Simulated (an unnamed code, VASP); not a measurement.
# The cost of calculations on LaIn2

The system is a periodic cell of composition LaIn2. A run at the r²SCAN level (24 atoms, 3×3×2 shifted k mesh) needed 13 s in the unnamed code, on 8 threads of an Intel Xeon Platinum 8259CL (Cascade Lake).

Cell: 24 atoms, space group Imma, edges of 9.092, 9.092 and 9.237 Å, angles of 90°, 90° and 116.5°, 28.46 Å³ per atom. Single point with forces and stress, computed with the unnamed code. Settings: plane waves to 500 eV with PAW; a 3×3×2 shifted k mesh; no spin polarisation. r²SCAN took 13 s on 8 threads of an Intel Xeon Platinum 8259CL (Cascade Lake). Result: no gap, pressure 0.1 GPa, largest force 0.016 eV/Å.

Another cell: 24 atoms, space group Imma, edges of 8.953, 8.953 and 9.062 Å, angles of 90°, 90° and 115.7°, 27.27 Å³ per atom. Single point with forces and stress, run with VASP 6.6.1. Settings: plane waves to 500 eV with PAW (In_d, La); a 3×3×3 k mesh; no spin polarisation; PBEsol. Result: no gap, pressure 0.0 GPa, largest force 0.032 eV/Å.

The r²SCAN run was launched with `dft run input.yaml --threads 8 --pin off --max-ram 14336MiB --backend cpu --events-out ev --progress --plain --runs-dir out`.

Times are wall-clock times, each measured once on a shared host, where other jobs can slow it. The unnamed code was a development build of December 2026, and later builds may differ in speed. Results belong to these settings; their convergence is not shown here.
